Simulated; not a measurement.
# AlSi2H4Cl: results and run times by method

AlSi2H4Cl (SMILES [SiH2]=[SiH][AlH][Cl]) has 8 atoms, and is taken here as neutral and with spin multiplicity 3, which need not be its ground state. A run at the PBE0/def2-TZVPD level (211 basis functions) needed 48 s, on 1 thread of an AMD EPYC (Zen 3).

Neighbour distances include: Al–Cl 2.13 Å, Si–Si 2.18 Å, Al–Si 2.39 Å, Si–H 1.50 to 1.51 Å. Single point, run with an electronic-structure code. Settings: def2-TZVPD (211 functions); unrestricted. PBE0 took 48 s on 1 thread of an AMD EPYC (Zen 3). Result: energy −1283.50820 hartree.

Another geometry was used too. Neighbour distances include: Al–Cl 2.12 Å, Si–Si 2.16 Å, Al–Si 2.38 Å, Si–H 1.49 Å. Single point, computed with an electronic-structure code. Settings: def2-SVP (92 functions); unrestricted; no search from other starts. r²SCAN-D4 took 10 s on 1 thread of an AMD EPYC (Zen 3). Result: energy −1283.47355 hartree.

The PBE0/def2-TZVPD run was launched with `dft run input.yaml --threads 1 --pin off --max-ram 2610MiB --events-out events.jsonl --progress --plain --runs-dir runs`.

Each time is the wall time of a single run on a shared host, where other jobs can slow it. The times of the program are those of a development build of December 2026. Unless noted, its times include a search for a lower state from other starts. The results hold for the settings shown, and need not be converged.
